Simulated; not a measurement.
# How long does HSE06 take for Ta2H2O6?

Ta2H2O6 has 10 atoms, and is taken here with a charge of +1 and with spin multiplicity 2. A run at the HSE06-D4/def2-TZVP level (278 basis functions) finished in 24 s, on 4 threads of an Arm Neoverse V1, building on an earlier run.

Neighbour distances include: Ta–Ta 3.05 Å, Ta–O 1.74 to 2.31 Å, O–O 1.47 Å, Ta–H 1.80 Å. Single points, computed with an electronic-structure code. Settings: def2-TZVP (278 functions); unrestricted; no search from other starts; core potential. Each one ran with 4 threads of an Arm Neoverse V1.

| Method | Energy (hartree) | Wall time | Notes |
| --- | --- | --- | --- |
| PBE-D4 | −566.35066 | 9.5 s | started from an earlier run |
| HSE06-D4 | −566.15855 | 24 s | started from an earlier run |
| PBE0-D4 | −566.17787 | 26 s |  |

No ratio to PBE-D4 is drawn for HSE06-D4 or PBE0-D4, because of different settings or a start from an earlier run.

The HSE06-D4 run was launched with `dft run in.yaml --threads 4 --pin off --events-out ev --progress --plain --max-ram 4787MiB`.

Each time is the wall time of a single run on a host shared with other jobs, which makes it rough. The times of the program are those of a development build of December 2026. The results hold for the settings shown, and need not be converged.
